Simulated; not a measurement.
# Ga47AlN47: results and run times by method

The system is a supercell of composition Ga47AlN47. A run at the HSE06 level (95 atoms, 1×1×1 shifted k mesh) needed 49 s, on one NVIDIA H100 GPU and 4 threads of an AMD EPYC 7R13 (Zen 3). Every run below took under a minute.

Cell: 95 atoms, edges of 11.150, 11.150 and 10.487 Å, angles of 90°, 90° and 120°, 11.88 Å³ per atom. Single points with forces, run with an electronic-structure code. Settings: a 1×1×1 shifted k mesh; spin-polarised; total moment held. Each run used one NVIDIA H100 GPU and 4 threads of an AMD EPYC 7R13 (Zen 3).
- r²SCAN (plane waves to 500 eV with PAW (an earlier set)): 3.7 s; gap 0.83 eV, largest force 0.194 eV/Å, net moment 1.00 μB
- HSE06 (plane waves to 420 eV with PAW (an earlier set)): 49 s; gap 1.17 eV, largest force 0.289 eV/Å, net moment 1.00 μB

No ratio is drawn from the two times, since the runs differ in settings.

Each time is the wall time of a single run on a host shared with other jobs, which makes it rough. Other jobs may have used the GPU too. The program was a development build of December 2026, and later builds may differ in speed. With spin, its times can include a search for a lower state. Gaps lie between the cell's highest filled and lowest empty level on the k mesh. Results belong to these settings; their convergence is not shown here.
